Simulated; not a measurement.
# What HF and r²SCAN cost for C2HGeO

C2HGeO has 5 atoms, and is taken here with a charge of +1 and with spin multiplicity 1. A run at the r²SCAN-D4/def2-SVP level (79 basis functions) needed 1.8 s, on 1 thread of an Arm Neoverse V2. Every run below took under ten seconds.

Neighbour distances include: Ge–O 1.94 Å, Ge–C 2.01 Å, C–O 1.38 to 1.74 Å, C–C 1.31 Å. Single points, run with an electronic-structure code. Hardware for each run: 1 thread of an Arm Neoverse V2.

| Method | Basis | Energy (hartree) | Wall time | Notes |
| --- | --- | --- | --- | --- |
| r²SCAN-D4 | def2-SVP (79 functions) | −2228.12251 | 1.8 s | no search from other starts |
| HF | STO-3G (34 functions) | −2200.60826 | 0.18 s |  |

No ratio is drawn from the two times, since the runs differ in settings.

The r²SCAN-D4/def2-SVP run was launched with `dft run input.yaml --threads 1 --pin off --max-ram 2610MiB --events-out events.jsonl --progress --plain --runs-dir runs`.

Each time is the wall time of a single run on a host shared with other jobs, which makes it rough. The times of the program are those of a development build of December 2026. Unless noted, its times include a search for a lower state from other starts. The results hold for the settings shown, and need not be converged.
